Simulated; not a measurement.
# Timings for CdSO4: PBE and r²SCAN

The system is a crystal of composition CdSO4. A relaxation of cell and atoms at the r²SCAN level (12 atoms, 6×6×4 k mesh) took 4.9 min, on 1 thread of an Arm Neoverse V1.

Starting cell: 12 atoms, space group Cmcm, edges of 4.999, 4.999 and 7.314 Å, angles of 90°, 90° and 114.6°, 13.84 Å³ per atom. Relaxations of cell and atoms, computed with an electronic-structure code. Settings: a 6×6×4 k mesh; no spin polarisation. Hardware for each run: 1 thread of an Arm Neoverse V1.
- PBE-D3(BJ) (plane waves to 420 eV with PAW): 3.8 min; relaxed volume 13.36 Å³/atom, gap 3.01 eV
- r²SCAN (plane waves to 500 eV with PAW): 4.9 min; relaxed volume 13.14 Å³/atom, gap 3.80 eV

No ratio is drawn from the two times, since the runs differ in settings.

The r²SCAN run was launched with `dft run input.yaml --threads 1 --pin off --max-ram 2560MiB --backend cpu --events-out ev --progress --plain --runs-dir out`.

Times are wall-clock times, each measured once on a shared host, where other jobs can slow it. The program was a development build of December 2026, and later builds may differ in speed. Gaps are read on the k mesh, which can miss the band edges. The results hold for the settings shown, and need not be converged.
